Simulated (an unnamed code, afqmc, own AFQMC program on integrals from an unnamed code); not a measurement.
# The cost of calculations on CB

CB has 2 atoms, and is taken here with a charge of +1 and with spin multiplicity 1. A run at the full CI/cc-pVDZ level (28 basis functions) took 15 s in the unnamed code, on 1 thread of an Arm Neoverse V2.

No bond of normal length joins B and C, which come within 5.29 Å. The geometry need not be a minimum. Single points, run with the unnamed code. Settings: cc-pVDZ (28 functions). Each one ran with 1 thread of an Arm Neoverse V2.

| Method | Energy (hartree) | Correlation energy (hartree) | Wall time | Notes |
| --- | --- | --- | --- | --- |
| PBE | −62.09616 | – | 7.5 s | unrestricted |
| r²SCAN | −62.14401 | – | 21 s | unrestricted |
| HF | −61.83420 | – | 0.12 s | unrestricted; no search from other starts |
| HSE06 | −62.09478 | – | 7.5 s | unrestricted |
| PBE0 | −62.04826 | – | 0.36 s |  |
| ωB97M-V | −62.15965 | – | 7.5 s | unrestricted |
| B2PLYP | −62.12144 | – | 5.5 s | 2 frozen orbitals; unrestricted |
| MP2 | −61.97935 | −0.08112 | 0.51 s | 2 frozen orbitals; unrestricted; also forces |
| RPA@PBE | −62.16689 | −0.31335 | 12 s | 2 frozen orbitals; unrestricted |
| SC-NEVPT2(2,2) | −61.93617 | – | 0.39 s | frozen core |
| CCSD(T) | −61.99732 | −0.16312 | 0.36 s | 2 frozen orbitals |
| BCCD(T) | −61.99731 | −0.16311 | 0.39 s | 2 frozen orbitals |
| CCSDT(Q) | −61.99945 | −0.16524 | 1.0 s | 2 frozen orbitals |
| CCSDTQ | −62.00130 | −0.16710 | 31 s | 2 frozen orbitals |
| full CI | −62.00130 | – | 15 s | 2 frozen orbitals |

With matching settings and hardware, full CI took about 15 times as long as CCSDT(Q). ⟨S²⟩ of the unrestricted determinant reaches 1.01, against 0.00 for a pure spin state. CCSDTQ lies 3.98 millihartree below CCSD(T).

Another geometry was used too. Neighbour distances: B–C 1.53 Å. The geometry need not be a minimum. Single points, computed with afqmc (an in-house AFQMC program). Settings: cc-pVDZ (28 functions); 6 correlated electrons; integrals made beforehand.

| Method | Energy (hartree) | Notes |
| --- | --- | --- |
| AFQMC/CISD | −62.07392 | phaseless, with the CISD trial state; statistical error 0.63 millihartree |
| AFQMC/CISD | −62.07401 | phaseless, with the CISD trial state; statistical error 0.14 millihartree |

Another geometry was used too. No bond of normal length joins B and C, which come within 2.14 Å. The geometry need not be a minimum. Single points, run with the unnamed code. Settings: cc-pVDZ (28 functions).

| Method | Energy (hartree) | Correlation energy (hartree) | Wall time | Hardware | Notes |
| --- | --- | --- | --- | --- | --- |
| PBE | −62.13791 | – | 2.6 s | 1 thread, AMD EPYC 7R13 (Zen 3) | unrestricted |
| CCSDTQ | −62.05482 | −0.17353 | 6.0 s | 1 × NVIDIA H100 + 1 thread, AMD EPYC 7R13 (Zen 3) | 2 frozen orbitals |
| full CI | −62.05935 | – | 4.8 s | 1 × NVIDIA H100 + 1 thread, AMD EPYC 7R13 (Zen 3) | 2 frozen orbitals |

No ratio to PBE is drawn for CCSDTQ or full CI, since the runs differ in hardware and settings. ⟨S²⟩ of the unrestricted determinant reaches 1.02, against 0.00 for a pure spin state.

The full CI (CPU) run was launched with `dft run in.yaml --threads 1 --pin off --events-out ev --progress --plain --max-ram 2393MiB`.

Times are wall-clock times, each measured once on a shared host, where other jobs can slow it. Other jobs may have used the GPU too. The unnamed code was a development build of December 2026, and later builds may differ in speed. Unless noted, its times include a search for a lower state from other starts. Results belong to these settings; their convergence is not shown here.
